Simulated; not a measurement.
Timings for GaGeSbO: r²SCAN, CCSD(T) and more

GaGeSbO (SMILES [O]1[Ga]2[Sb]=[Ge]12) has 4 atoms, and is taken here as neutral and with spin multiplicity 3, which need not be its ground state. A run at the CCSD(T)/def2-SVP level (104 basis functions) took 2.2 min, on 1 thread of an AMD EPYC 7R43 (Zen 3). Every run below took under five minutes.

Neighbour distances include: Ge–Sb 2.80 Å, Ga–Sb 2.86 Å, Ga–Ge 2.93 Å, Ge–O 1.77 Å. Single points, run with an electronic-structure code. Settings: unrestricted; core potential. Hardware for each run: 1 thread of an AMD EPYC 7R43 (Zen 3).

Method   Basis                       Energy (hartree)  Correlation energy (hartree)  Wall time  Notes
MP2      def2-TZVPP (177 functions)  −4313.81417       −0.97858                      3.3 min    23 frozen orbitals
CCSD(T)  def2-SVP (104 functions)    −4312.92076       −0.70360                      2.2 min    23 frozen orbitals

No cost ratio is given, since the runs differ in settings.

Another geometry was used too. Neighbour distances include: Ge–Sb 2.63 Å, Ga–Sb 2.55 Å, Ga–Ge 2.65 Å, Ge–O 1.83 Å. Single points, computed with an electronic-structure code. Settings: unrestricted; core potential. Each one ran with 1 thread of an AMD EPYC 7R43 (Zen 3).

Method     Basis                       Energy (hartree)  Wall time  Notes
r²SCAN-D4  def2-SVP (104 functions)    −4316.84452       16 s       no search from other starts
PBE0       def2-TZVPD (204 functions)  −4316.81859       3.6 min

No cost ratio is given, since the runs differ in settings.

The CCSD(T)/def2-SVP run was launched with:
    dft run input.yaml --threads 1 --pin off --max-ram 2610MiB --events-out events.jsonl --progress --plain --runs-dir runs

Each time is the wall time of a single run on a host shared with other jobs, which makes it rough. The program was a development build of December 2026, and later builds may differ in speed. Unless noted, its times include a search for a lower state from other starts. Results belong to these settings; their convergence is not shown here.
